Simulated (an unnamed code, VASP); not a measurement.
# What PBE and HSE06 cost for Y15NbO24

The system is a supercell of composition Y15NbO24. A run at the HSE06 level (40 atoms, 1×1×1 shifted k mesh) finished in 75 s in the unnamed code, on 8 threads of an Arm Neoverse V1, building on an earlier run.

Cell: 40 atoms, edges of 9.229 Å, angles of 109.5°, 15.13 Å³ per atom. Single points with forces, computed with the unnamed code. Settings: a 1×1×1 shifted k mesh; no spin polarisation. Each one ran with 8 threads of an Arm Neoverse V1.
- PBE (plane waves to 550 eV with PAW (an earlier set)): 8.1 s; gap 0.93 eV, largest force 0.005 eV/Å
- r²SCAN (plane waves to 500 eV with PAW (an earlier set)): 10 s; gap 1.25 eV, largest force 0.096 eV/Å
- HSE06 (plane waves to 420 eV with PAW (an earlier set); started from an earlier run; also populations and analysis of states): 75 s; gap 2.17 eV, largest force 0.148 eV/Å

No ratio to PBE is drawn for r²SCAN or HSE06, since the runs differ in settings.

Cell: 40 atoms, edges of 9.229 Å, angles of 109.5°, 15.13 Å³ per atom. Its atoms' positions may differ from those above. Single point with forces and stress, computed with VASP 6.6.1. Settings: plane waves to 520 eV with PAW (Nb_sv, O, Y_sv); a 1×1×1 shifted k mesh; no spin polarisation; symmetry off; PBE0 (PRECFOCK = Fast) on one NVIDIA H100 GPU and 1 MPI rank on an AMD EPYC 7R13 (Zen 3). Result: gap 2.51 eV, pressure −5.0 GPa, largest force 1.034 eV/Å.

The forces show that the atoms are well away from equilibrium.

The HSE06 run was launched with `dft run input.yaml --threads 8 --pin off --max-ram 18841MiB --backend cpu --events-out ev --progress --plain --runs-dir out`.

Times are wall-clock times, each measured once on a shared host, where other jobs can slow it. The times of the unnamed code are those of a development build of December 2026. Gaps lie between the cell's highest filled and lowest empty level on the k mesh. The 1×1×1 mesh is coarse, and a denser one would cost more. Results belong to these settings; their convergence is not shown here.
